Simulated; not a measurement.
# Timings for ZrH2F4: PBE and r²SCANh

ZrH2F4 has 7 atoms, and is taken here as neutral and with spin multiplicity 1. A geometry optimisation at the r²SCANh-D4/def2-SVP level (97 basis functions) finished in 27 s, on 4 threads of an Arm Neoverse V1. Every run below took under a minute.

Neighbour distances at the start: Zr–F 1.89 to 1.95 Å, H–H 0.72 Å. No bond of normal length joins ZrF4 and H2, which come within 2.13 Å. Geometry optimisation, run with an electronic-structure code. Settings: def2-SVP (97 functions); core potential. r²SCANh-D4 took 27 s on 4 threads of an Arm Neoverse V1. Result: energy −447.44712 hartree, dipole 1.14 D.

Neighbour distances at the start: Zr–F 1.90 to 1.95 Å, H–H 0.72 Å. No bond of normal length joins ZrF4 and H2, which come within 2.13 Å. Geometry optimisation, computed with an electronic-structure code. Settings: def2-SVP (97 functions); core potential. PBE took 8.4 s on 2 threads of an Intel Xeon 6975P-C (Granite Rapids). Result: energy −447.26689 hartree, dipole 0.86 D.

The r²SCANh-D4 run was launched with `dft run input.yaml --threads 4 --pin off --max-ram 5120MiB --backend cpu --events-out ev --progress --plain --runs-dir out`.

Times are wall-clock times, each measured once on a shared host, where other jobs can slow it. The times of the program are those of a development build of December 2026. Unless noted, its times include a search for a lower state from other starts. Results belong to these settings; their convergence is not shown here.
